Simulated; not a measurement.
# TiHSeF3 at 2 levels of theory: results, times and hardware

TiHSeF3 has 6 atoms, and is taken here with a charge of −1 and with spin multiplicity 2. A run at the LC-ωPBE/6-31G* level (110 basis functions) finished in 3.5 s, on 4 threads of an Arm Neoverse V2. Every run below took under ten seconds.

Neighbour distances: Ti–Se 2.41 Å, Ti–F 1.74 Å, Se–H 1.47 Å. Single point with forces, run with an electronic-structure code. Settings: 6-31G* (110 functions); restricted open-shell; no search from other starts. LC-ωPBE took 3.5 s on 4 threads of an Arm Neoverse V2. Result: energy −3550.41523 hartree.

Another geometry was used too. Neighbour distances: Ti–Se 2.22 Å, Ti–F 1.60 Å, Se–H 1.36 Å. The geometry need not be a minimum. Single point with forces, run with an electronic-structure code. Settings: STO-3G (52 functions); unrestricted. r²SCAN took 3.4 s on 4 threads of an Arm Neoverse V2. Result: energy −3511.48418 hartree.

The LC-ωPBE/6-31G* run was launched with `dft run in.yaml --threads 4 --pin off --events-out ev --progress --plain --max-ram 10444MiB`.

Each time is the wall time of a single run on a host shared with other jobs, which makes it rough. The program was a development build of December 2026, and later builds may differ in speed. Unless noted, its times include a search for a lower state from other starts. Results belong to these settings; their convergence is not shown here.
